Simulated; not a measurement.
TiSi2: results and run times by method

TiSi2 has 3 atoms, and is taken here as neutral and with spin multiplicity 5, which need not be its ground state. A run at the CCSD(T)/def2-TZVPP level (148 basis functions) took 10 s, on 4 threads of an Intel Xeon 6975P-C (Granite Rapids), building on an earlier run. Every run below took under a minute.

Neighbour distances: Ti–Si 2.56 Å, Si–Si 2.15 Å. Single points, run with an electronic-structure code. Settings: unrestricted; no search from other starts. Each one ran with 4 threads of an Intel Xeon 6975P-C (Granite Rapids).

Method      Basis                       Energy (hartree)  Correlation energy (hartree)  Wall time  Notes
PBE-D4      def2-TZVP (119 functions)   −1427.81627       –                             1.5 s      started from an earlier run
r²SCAN-D4   def2-TZVP (119 functions)   −1428.23744       –                             8.5 s      started from an earlier run
HF          STO-3G (36 functions)       −1410.71634       –                             0.75 s
HSE06-D4    def2-TZVP (119 functions)   −1427.85565       –                             5.5 s      started from an earlier run
r²SCANh-D4  def2-TZVP (119 functions)   −1428.22147       –                             8.5 s      started from an earlier run
ωB97M-V     def2-TZVP (119 functions)   −1428.20761       –                             18 s       started from an earlier run
MP2         def2-TZVP (119 functions)   −1426.63243       −0.45727                      1.8 s      15 frozen orbitals; started from an earlier run
RPA@PBE     def2-TZVP (119 functions)   −1426.94671       −0.86109                      1.4 s      15 frozen orbitals; started from an earlier run
CCSD(T)     def2-TZVPP (148 functions)  −1426.77353       −0.59477                      10 s       15 frozen orbitals; started from an earlier run

No ratio to PBE-D4/def2-TZVP is drawn for the higher levels, because of different settings or a start from an earlier run. ⟨S²⟩ of the unrestricted determinant reaches 6.31, against 6.00 for a pure spin state. The T1 diagnostic reaches 0.091, so coupled cluster is less dependable here than usual.

The CCSD(T)/def2-TZVPP run was launched with:
    dft run in.yaml --threads 4 --pin off --events-out ev --progress --plain --max-ram 3916MiB

Times are wall-clock times, each measured once on a shared host, where other jobs can slow it. The times of the program are those of a development build of December 2026. The results hold for the settings shown, and need not be converged.
